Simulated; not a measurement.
# C2H3BN: results and run times by method

C2H3BN has 7 atoms, and is taken here with a charge of −1 and with spin multiplicity 1. A run at the CCSD(T)/def2-TZVPPD level (199 basis functions) finished in 49 s, on 2 threads of an Arm Neoverse V2. Every run below took under a minute.

Neighbour distances: C–N 1.33 Å, C–C 1.47 Å, B–N 1.55 Å, B–H 1.22 Å. Single points, computed with an electronic-structure code. Settings: def2-TZVPPD (199 functions). Each one ran with 2 threads of an Arm Neoverse V2.

| Method | Energy (hartree) | Correlation energy (hartree) | HOMO–LUMO gap (eV) | Wall time | Notes |
| --- | --- | --- | --- | --- | --- |
| PBE-D4 | −157.35868 | – | – | 1.6 s |  |
| r²SCAN-D4 | −157.46566 | – | – | 3.4 s |  |
| B3LYP-D4 | −157.58201 | – | – | 2.6 s |  |
| PBE0-D4 | −157.36843 | – | 5.69 | 2.3 s |  |
| ωB97M-V | −157.50739 | – | – | 7.5 s |  |
| CCSD(T) | −157.21772 | −0.66743 | – | 49 s | 4 frozen orbitals |

On like hardware and at like settings, r²SCAN-D4 took about 2.0 times as long as PBE-D4, ωB97M-V about 4.6 times and CCSD(T) about 29 times.

The CCSD(T) run was launched with `dft run in.yaml --threads 2 --pin off --events-out ev --progress --plain --max-ram 4352MiB`.

Times are wall-clock times, each measured once on a host shared with other jobs, which makes it rough. The times of the program are those of a development build of December 2026. Unless noted, its times include a search for a lower state from other starts. The results hold for the settings shown, and need not be converged.
